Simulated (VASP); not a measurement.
Timings for ThSc: PBEsol and r²SCAN

The system is a crystal of composition ThSc. A run at the r²SCAN level (2 atoms, 12×12×12 k mesh) needed 55 min in VASP, with 1 MPI rank on an Intel Xeon.

Cell: 2 atoms, space group R-3m, edges of 5.633 Å, angles of 35.5°, 26.91 Å³ per atom. Single point with forces, stress and fields on a grid, computed with VASP 6.6.1. Settings: plane waves to 500 eV with PAW (Sc_sv, Th); a 6×6×6 k mesh; no spin polarisation. PBEsol took 2.1 min with 1 MPI rank on an Intel Xeon Platinum 8481C (Sapphire Rapids). Result: no gap, pressure 0.0 GPa.

Another cell: 2 atoms, space group R-3m, edges of 5.777 Å, angles of 35.1°, 28.47 Å³ per atom. Single point with forces and stress, run with VASP 6.6.1. Settings: plane waves to 800 eV with PAW (Sc_sv, Th); a 12×12×12 k mesh; no spin polarisation. r²SCAN took 55 min with 1 MPI rank on an Intel Xeon. Result: no gap, pressure 0.0 GPa.

The time of r²SCAN includes a first step with PBE, which took 14 min.

Each step of the r²SCAN run was launched with:
    mpirun -np 1 vasp_std > vasp.out

Each time is the wall time of a single run on a host shared with other jobs, which makes it rough. Results belong to these settings; their convergence is not shown here.
